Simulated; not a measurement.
# Cd3Se2S: results and run times by method

The system is a crystal of composition Cd3Se2S. A run at the HSE06 level (6 atoms, 6×6×2 k mesh) needed 11 min, on 4 threads of an Intel Xeon Platinum 8259CL (Cascade Lake).

Cell: 6 atoms, space group P3m1, edges of 4.316, 4.316 and 10.586 Å, angles of 90°, 90° and 120°, 28.46 Å³ per atom. Single points, computed with an electronic-structure code. Settings: no spin polarisation. Hardware for each run: 4 threads of an Intel Xeon Platinum 8259CL (Cascade Lake).
- PBE (plane waves to 420 eV with PAW; 6×6×2 mesh; also forces and stress): 7.0 s; gap 0.56 eV, pressure 0.0 GPa, largest force 0.002 eV/Å
- r²SCAN (plane waves to 500 eV with PAW; 12×12×4 mesh; started from an earlier run; also bands on a path): 33 s; gap 1.02 eV
- HSE06 (plane waves to 420 eV with PAW; 6×6×2 mesh; also forces, stress, bands on a path, DOS, populations and fields on a grid): 11 min; gap 1.49 eV, pressure −1.2 GPa, largest force 0.025 eV/Å

No ratio to PBE is drawn for r²SCAN or HSE06, since the runs differ in settings. From PBE to HSE06 the gap goes from 0.56 to 1.49 eV.

The HSE06 run was launched with `dft run input.yaml --threads 4 --pin off --max-ram 8192MiB --backend cpu --events-out ev --progress --plain --runs-dir out`.

Each time is the wall time of a single run on a shared host, where other jobs can slow it. The program was a development build of December 2026, and later builds may differ in speed. Gaps are read on the k mesh, which can miss the band edges. Results belong to these settings; their convergence is not shown here.
